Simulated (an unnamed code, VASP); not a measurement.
# K2TiSi3O9: results and run times by method

The system is a periodic cell of composition K2TiSi3O9. A run at the r²SCAN level (30 atoms, 3×3×3 k mesh) took 2.4 min in the unnamed code, on 1 thread of an Arm Neoverse V1.

Cell: 30 atoms, space group R3, edges of 7.716 Å, angles of 82.4°, 14.94 Å³ per atom. Single points with forces, stress, populations and field gradients, computed with the unnamed code. Settings: a 3×3×3 k mesh; no spin polarisation. Each run used 1 thread of an Arm Neoverse V1.
- PBE (plane waves to 420 eV with PAW; also fields on a grid): 96 s; gap 3.44 eV, pressure −0.3 GPa, largest force 0.047 eV/Å
- r²SCAN (plane waves to 500 eV with PAW): 2.4 min; gap 3.83 eV, pressure −4.3 GPa, largest force 0.443 eV/Å

No ratio is drawn from the two times, since the runs differ in settings.

The cell is the same as above. Single point with forces, stress and field gradients, run with VASP 6.6.1. Settings: plane waves to 520 eV with PAW (K_sv, O, Si, Ti_sv); a 3×3×3 k mesh; no spin polarisation. r²SCAN result: gap 3.86 eV, pressure −4.0 GPa, largest force 0.422 eV/Å.

The r²SCAN (unnamed code) run was launched with `dft run input.yaml --threads 1 --pin off --max-ram 2560MiB --backend cpu --events-out ev --progress --plain --runs-dir out`.

Times are wall-clock times, each measured once on a host shared with other jobs, which makes it rough. The unnamed code was a development build of December 2026, and later builds may differ in speed. Gaps are read on the k mesh, which can miss the band edges. Results belong to these settings; their convergence is not shown here.
